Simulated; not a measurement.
# What r²SCAN and CCSD(T) cost for CH6GaInSi

CH6GaInSi has 10 atoms, and is taken here as neutral and with spin multiplicity 1. A run at the CCSD(T)/def2-SVP level (120 basis functions) finished in 13 s, on 2 threads of an Intel Xeon Platinum 8375C (Ice Lake).

Neighbour distances include: In–C 2.28 Å, Ga–Si 2.42 Å, Ga–C 1.93 Å, Ga–H 1.58 Å. Single points, run with an electronic-structure code. Settings: core potential. Each one ran with 2 threads of an Intel Xeon Platinum 8375C (Ice Lake).

| Method | Basis | Energy (hartree) | Correlation energy (hartree) | Wall time | Notes |
| --- | --- | --- | --- | --- | --- |
| MP2 | def2-TZVPP (255 functions) | −2443.57523 | −0.80992 | 7.8 s | 19 frozen orbitals |
| CCSD(T) | def2-SVP (120 functions) | −2442.96285 | −0.59652 | 13 s | 19 frozen orbitals |

No ratio is drawn from the two times, since the runs differ in settings.

Another geometry was used too. Neighbour distances include: In–C 2.36 Å, Ga–Si 2.42 Å, Ga–C 2.02 Å, Ga–H 1.66 Å. Single point, run with an electronic-structure code. Settings: def2-SVP (120 functions); no search from other starts; core potential. r²SCAN-D4 took 2.8 s on 2 threads of an Intel Xeon Platinum 8375C (Ice Lake). Result: energy −2445.81109 hartree, HOMO–LUMO gap 2.92 eV.

The CCSD(T)/def2-SVP run was launched with `dft run input.yaml --threads 2 --pin off --max-ram 4350MiB --events-out events.jsonl --progress --plain --runs-dir runs`.

Each time is the wall time of a single run on a host shared with other jobs, which makes it rough. The times of the program are those of a development build of December 2026. Unless noted, its times include a search for a lower state from other starts. The results hold for the settings shown, and need not be converged.
